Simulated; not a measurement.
# The cost of calculations on In9N9H24

In9N9H24 has 42 atoms, and is taken here as neutral and with spin multiplicity 3, which need not be its ground state. A run at the PBE0-D4/def2-TZVP level (873 basis functions) took 2.1 min, on one NVIDIA H100 GPU and 2 threads of an AMD EPYC 7R13 (Zen 3).

Neighbour distances: In–N 2.18 to 2.28 Å, In–H 1.74 Å, N–H 1.03 to 1.04 Å. Single points, computed with an electronic-structure code. Settings: def2-TZVP (873 functions); unrestricted; no search from other starts; density fitting; core potential. Each one ran with one NVIDIA H100 GPU and 2 threads of an AMD EPYC 7R13 (Zen 3).

| Method | Energy (hartree) | Wall time | Notes |
| --- | --- | --- | --- |
| PBE-D4 | −2218.27341 | 41 s | started from an earlier run |
| PBE0-D4 | −2218.26289 | 2.1 min |  |

No ratio is drawn from the two times, since the runs differ in settings.

The PBE0-D4 run was launched with `dft run in.yaml --threads 2 --pin off --events-out ev --progress --plain --max-ram 32768MiB --backend cuda --devices 0, --max-vram 18GiB`.

Times are wall-clock times, each measured once on a shared host, where other jobs can slow it. Other jobs may have used the GPU too. The program was a development build of December 2026, and later builds may differ in speed. Results belong to these settings; their convergence is not shown here.
